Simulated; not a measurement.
# BSi2H6Cl at 2 levels of theory: results, times and hardware

BSi2H6Cl has 10 atoms, and is taken here as neutral and with spin multiplicity 1. A run at the r²SCAN-D4/def2-SVP level (98 basis functions) finished in 1.6 s, on 2 threads of an Intel Xeon Platinum 8259CL (Cascade Lake).

Neighbour distances: Si–Cl 2.02 Å, B–Si 1.82 Å, Si–H 1.45 to 1.46 Å, B–H 1.18 Å. No bond of normal length joins BSiH3 and SiH3Cl, which come within 2.81 Å. Single points, run with an electronic-structure code. Each one ran with 2 threads of an Intel Xeon Platinum 8259CL (Cascade Lake).

| Method | Basis | Energy (hartree) | HOMO–LUMO gap (eV) | Wall time | Notes |
| --- | --- | --- | --- | --- | --- |
| r²SCAN-D4 | def2-SVP (98 functions) | −1067.09664 | 1.77 | 1.6 s | no search from other starts |
| HF | STO-3G (38 functions) | −1053.51892 | – | 0.22 s |  |

No ratio is drawn from the two times, since the runs differ in settings.

The r²SCAN-D4/def2-SVP run was launched with `dft run input.yaml --threads 2 --pin off --max-ram 4350MiB --events-out events.jsonl --progress --plain --runs-dir runs`.

Times are wall-clock times, each measured once on a shared host, where other jobs can slow it. The times of the program are those of a development build of December 2026. Unless noted, its times include a search for a lower state from other starts. The results hold for the settings shown, and need not be converged.
